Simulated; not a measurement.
How long does CCSD(T) take for C3H5FGeN2?

C3H5FGeN2 (SMILES Fc1c[nH][c]([GeH3])n1) has 12 atoms, and is taken here as neutral and with spin multiplicity 1. A run at the CCSD(T)/def2-SVP level (141 basis functions) finished in 22 s, on 2 threads of an Intel Xeon 6975P-C (Granite Rapids).

Neighbour distances include: Ge–C 1.95 Å, C–F 1.33 Å, C–N 1.34 to 1.38 Å, C–C 1.39 Å. Single points, computed with an electronic-structure code. Hardware for each run: 2 threads of an Intel Xeon 6975P-C (Granite Rapids).

Method   Basis                       Energy (hartree)  Correlation energy (hartree)  Wall time  Notes
MP2      def2-TZVPP (304 functions)  −2401.69744       −1.38148                      12 s       15 frozen orbitals
CCSD(T)  def2-SVP (141 functions)    −2400.87395       −1.19988                      22 s       15 frozen orbitals

No cost ratio is given, since the runs differ in settings.

Another geometry was used too. Neighbour distances include: Ge–C 1.93 Å, C–F 1.33 Å, C–N 1.31 to 1.37 Å, C–C 1.37 Å. Single point, computed with an electronic-structure code. Settings: def2-SVP (141 functions); no search from other starts. r²SCAN-D4 took 2.1 s on 2 threads of an Intel Xeon 6975P-C (Granite Rapids). Result: energy −2402.97929 hartree, HOMO–LUMO gap 5.07 eV.

The CCSD(T)/def2-SVP run was launched with:
    dft run input.yaml --threads 2 --pin off --max-ram 5220MiB --events-out events.jsonl --progress --plain --runs-dir runs

Times are wall-clock times, each measured once on a host shared with other jobs, which makes it rough. The program was a development build of December 2026, and later builds may differ in speed. Unless noted, its times include a search for a lower state from other starts. Results belong to these settings; their convergence is not shown here.
